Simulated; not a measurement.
# How long does r²SCAN take for Y3Si8?

The system is a slab of composition Y3Si8. A run at the r²SCAN level (11 atoms, 9×9×1 k mesh) needed 2.0 min, on 1 thread of an AMD EPYC 7R32 (Zen 2).

Cell: 11 atoms, edges of 4.062, 3.902 and 26.727 Å, angles of 90°. Single points with forces and stress, computed with an electronic-structure code. Settings: a 9×9×1 k mesh; no spin polarisation. Each one ran with 1 thread of an AMD EPYC 7R32 (Zen 2).
- PBEsol (plane waves to 420 eV with PAW): 26 s; no gap, largest force 0.652 eV/Å
- r²SCAN (plane waves to 500 eV with PAW; also fields on a grid): 2.0 min; no gap, largest force 0.600 eV/Å

No cost ratio is given, since the runs differ in settings. The forces show that the atoms are well away from equilibrium.

The r²SCAN run was launched with `dft run input.yaml --threads 1 --pin off --max-ram 3072MiB --backend cpu --events-out ev --progress --plain --runs-dir out`.

Each time is the wall time of a single run on a host shared with other jobs, which makes it rough. The program was a development build of December 2026, and later builds may differ in speed. Results belong to these settings; their convergence is not shown here.
